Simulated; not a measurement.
# The cost of calculations on C6H16Si

C6H16Si has 23 atoms, and is taken here as neutral and with spin multiplicity 1. A run at the CCSD(T)/def2-SVP level (182 basis functions) finished in 2.1 min, on 4 threads of an Intel Xeon at 2.5 GHz, building on an earlier run. Every run below took under five minutes.

Neighbour distances: Si–C 1.89 to 1.90 Å, C–C 1.53 to 1.54 Å, Si–H 1.51 Å, C–H 1.11 Å. Single points, computed with an electronic-structure code. Settings: no search from other starts; started from an earlier run. Each one ran with 4 threads of an Intel Xeon at 2.5 GHz.

| Method | Basis | Energy (hartree) | Correlation energy (hartree) | HOMO–LUMO gap (eV) | Dipole (D) | Wall time | Notes |
| --- | --- | --- | --- | --- | --- | --- | --- |
| PBE-D4 | def2-TZVP (319 functions) | −527.40223 | – | 6.91 | – | 15 s |  |
| B97M-V | def2-TZVP (319 functions) | −527.81767 | – | 7.37 | – | 46 s |  |
| r²SCAN-D4 | def2-TZVP (319 functions) | −527.71066 | – | 7.85 | 0.62 | 25 s | also forces |
| CAM-B3LYP-D4 | def2-TZVP (319 functions) | −527.76128 | – | 11.08 | – | 26 s |  |
| PBE0-D4 | def2-TZVP (319 functions) | −527.48025 | – | 8.94 | – | 20 s |  |
| ωB97X-V | def2-TZVP (319 functions) | −527.78008 | – | 13.11 | – | 46 s |  |
| MP2 | def2-TZVP (319 functions) | −526.72618 | −1.15046 | – | – | 20 s | 11 frozen orbitals |
| RPA@PBE | def2-TZVP (319 functions) | −527.48155 | −1.97601 | – | – | 28 s | 11 frozen orbitals |
| CCSD(T) | def2-SVP (182 functions) | −526.33567 | −1.11210 | – | – | 2.1 min | 11 frozen orbitals |

No ratio to PBE-D4/def2-TZVP is drawn for the higher levels, because of different settings or a start from an earlier run.

The CCSD(T)/def2-SVP run was launched with `dft run in.yaml --threads 4 --pin off --events-out ev --progress --plain --max-ram 4787MiB`.

Each time is the wall time of a single run on a host shared with other jobs, which makes it rough. The times of the program are those of a development build of December 2026. Results belong to these settings; their convergence is not shown here.
